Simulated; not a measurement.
# The cost of calculations on C4H4F3P

C4H4F3P (SMILES CC=PC(F)=C(F)F) has 12 atoms, and is taken here as neutral and with spin multiplicity 1. A run at the r²SCAN-D4/def2-SVP level (136 basis functions) needed 1.9 s, on 4 threads of an Arm Neoverse V1.

Neighbour distances: C–P 1.68 to 1.84 Å, C–F 1.32 to 1.35 Å, C–C 1.33 to 1.48 Å, C–H 1.08 to 1.09 Å. Single points, run with an electronic-structure code. Each one ran with 4 threads of an Arm Neoverse V1.
- r²SCAN-D4 (def2-SVP, 136 functions; no search from other starts): 1.9 s; energy −794.94528 hartree
- HF (STO-3G, 48 functions): 0.20 s; energy −782.89047 hartree

No cost ratio is given, since the runs differ in settings.

The r²SCAN-D4/def2-SVP run was launched with `dft run input.yaml --threads 4 --pin off --max-ram 7830MiB --events-out events.jsonl --progress --plain --runs-dir runs`.

Each time is the wall time of a single run on a shared host, where other jobs can slow it. The program was a development build of December 2026, and later builds may differ in speed. Unless noted, its times include a search for a lower state from other starts. The results hold for the settings shown, and need not be converged.
